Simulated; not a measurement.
How long does HSE06 take for Mg32BeS32?

The system is a supercell of composition Mg32BeS32 with a charge of +2 per cell. A run at the HSE06 level (65 atoms, 1×1×1 shifted k mesh) needed 22 s, on one NVIDIA GB300 GPU and 8 threads of an Arm Neoverse V2. Every run below took under a minute.

Cell: 65 atoms, edges of 10.364 Å, angles of 90°, 17.13 Å³ per atom. Single points with forces, populations and analysis of states, run with an electronic-structure code. Settings: a 1×1×1 shifted k mesh; no spin polarisation; symmetry off. Each one ran with one NVIDIA GB300 GPU and 8 threads of an Arm Neoverse V2.

Method  Basis        Gap (eV)  Largest force (eV/Å)  Wall time
r²SCAN  PAW, 500 eV  4.01      0.046                 5.9 s
HSE06   PAW, 420 eV  4.42      0.054                 22 s

No ratio is drawn from the two times, since the runs differ in settings.

The HSE06 run was launched with:
    dft run in.yaml --threads 8 --pin off --max-ram 118750MiB --runs-dir r --events-out ev --progress --plain --backend cuda --devices 0,

Each time is the wall time of a single run on a host shared with other jobs, which makes it rough. Other jobs may have used the GPU too. The program was a development build of December 2026, and later builds may differ in speed. Gaps lie between the cell's highest filled and lowest empty level on the k mesh. The results hold for the settings shown, and need not be converged.
